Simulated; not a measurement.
# C5H5NO2 at 3 levels of theory: results, times and hardware

C5H5NO2 (SMILES Nc1ccc(C=O)o1) has 13 atoms, and is taken here as neutral and with spin multiplicity 1. A run at the CCSD(T)/def2-SVP level (137 basis functions) took 1.8 min, on 2 threads of an AMD EPYC (Zen 3). Every run below took under five minutes.

Neighbour distances include: C–O 1.23 to 1.40 Å, C–N 1.37 Å, C–C 1.39 to 1.45 Å, N–H 1.02 Å. Single points, run with an electronic-structure code. Hardware for each run: 2 threads of an AMD EPYC (Zen 3).

| Method | Basis | Energy (hartree) | Correlation energy (hartree) | Wall time | Notes |
| --- | --- | --- | --- | --- | --- |
| MP2 | def2-TZVPP (318 functions) | −397.99520 | −1.45052 | 38 s | 8 frozen orbitals |
| CCSD(T) | def2-SVP (137 functions) | −397.34271 | −1.25533 | 1.8 min | 8 frozen orbitals |

No cost ratio is given, since the runs differ in settings.

Another geometry was used too. Neighbour distances include: C–O 1.21 to 1.38 Å, C–N 1.36 Å, C–C 1.38 to 1.43 Å, N–H 1.01 Å. Single point, computed with an electronic-structure code. Settings: def2-SVP (137 functions); no search from other starts. r²SCAN-D4 took 6.0 s on 2 threads of an AMD EPYC (Zen 3). Result: energy −398.20969 hartree, HOMO–LUMO gap 3.31 eV.

The CCSD(T)/def2-SVP run was launched with `dft run input.yaml --threads 2 --pin off --max-ram 5220MiB --events-out events.jsonl --progress --plain --runs-dir runs`.

Each time is the wall time of a single run on a host shared with other jobs, which makes it rough. The program was a development build of December 2026, and later builds may differ in speed. Unless noted, its times include a search for a lower state from other starts. Results belong to these settings; their convergence is not shown here.
